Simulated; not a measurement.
CH7GeMgS at 2 levels of theory: results, times and hardware

CH7GeMgS has 11 atoms, and is taken here with a charge of +1 and with spin multiplicity 1. A run at the r²SCAN-D4/def2-SVP level (117 basis functions) finished in 2.2 s, on 2 threads of an Intel Xeon at 2.7 GHz. Every run below took under ten seconds.

Neighbour distances include: Ge–C 2.00 Å, Mg–S 2.69 Å, S–H 1.33 Å, Mg–H 1.56 to 1.89 Å. No bond of normal length joins CH3Ge and MgH4S, which come within 1.93 Å. Single points, run with an electronic-structure code. Each run used 2 threads of an Intel Xeon at 2.7 GHz.

Method     Basis                     Energy (hartree)  Wall time  Notes
r²SCAN-D4  def2-SVP (117 functions)  −2716.73215       2.2 s      no search from other starts
HF         STO-3G (48 functions)     −2683.32865       0.53 s

No cost ratio is given, since the runs differ in settings.

The r²SCAN-D4/def2-SVP run was launched with:
    dft run input.yaml --threads 2 --pin off --max-ram 4350MiB --events-out events.jsonl --progress --plain --runs-dir runs

Times are wall-clock times, each measured once on a host shared with other jobs, which makes it rough. The program was a development build of December 2026, and later builds may differ in speed. Unless noted, its times include a search for a lower state from other starts. Results belong to these settings; their convergence is not shown here.
